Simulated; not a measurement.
# Timings for C4H4BBrS: r²SCAN, CCSD(T) and more

C4H4BBrS (SMILES SB1C=CC(Br)=C1) has 11 atoms, and is taken here as neutral and with spin multiplicity 1. A run at the CCSD(T)/def2-SVP level (140 basis functions) finished in 15 s, on 2 threads of an Intel Xeon 6975P-C (Granite Rapids).

Neighbour distances include: C–Br 1.89 Å, B–S 1.79 Å, C–C 1.36 to 1.51 Å, B–C 1.57 to 1.59 Å. Single points, run with an electronic-structure code. Each one ran with 2 threads of an Intel Xeon 6975P-C (Granite Rapids).

| Method | Basis | Energy (hartree) | Correlation energy (hartree) | Wall time | Notes |
| --- | --- | --- | --- | --- | --- |
| MP2 | def2-TZVPP (301 functions) | −3149.66417 | −1.16883 | 12 s | 19 frozen orbitals |
| CCSD(T) | def2-SVP (140 functions) | −3148.89240 | −1.04314 | 15 s | 19 frozen orbitals |

No cost ratio is given, since the runs differ in settings.

Another geometry was used too. Neighbour distances include: C–Br 1.89 Å, B–S 1.76 Å, C–C 1.34 to 1.48 Å, B–C 1.56 to 1.58 Å. Single point, run with an electronic-structure code. Settings: def2-SVP (140 functions); no search from other starts. r²SCAN-D4 took 1.9 s on 2 threads of an Intel Xeon 6975P-C (Granite Rapids). Result: energy −3151.31477 hartree, HOMO–LUMO gap 2.28 eV.

The CCSD(T)/def2-SVP run was launched with `dft run input.yaml --threads 2 --pin off --max-ram 5220MiB --events-out events.jsonl --progress --plain --runs-dir runs`.

Times are wall-clock times, each measured once on a shared host, where other jobs can slow it. The program was a development build of December 2026, and later builds may differ in speed. Unless noted, its times include a search for a lower state from other starts. The results hold for the settings shown, and need not be converged.
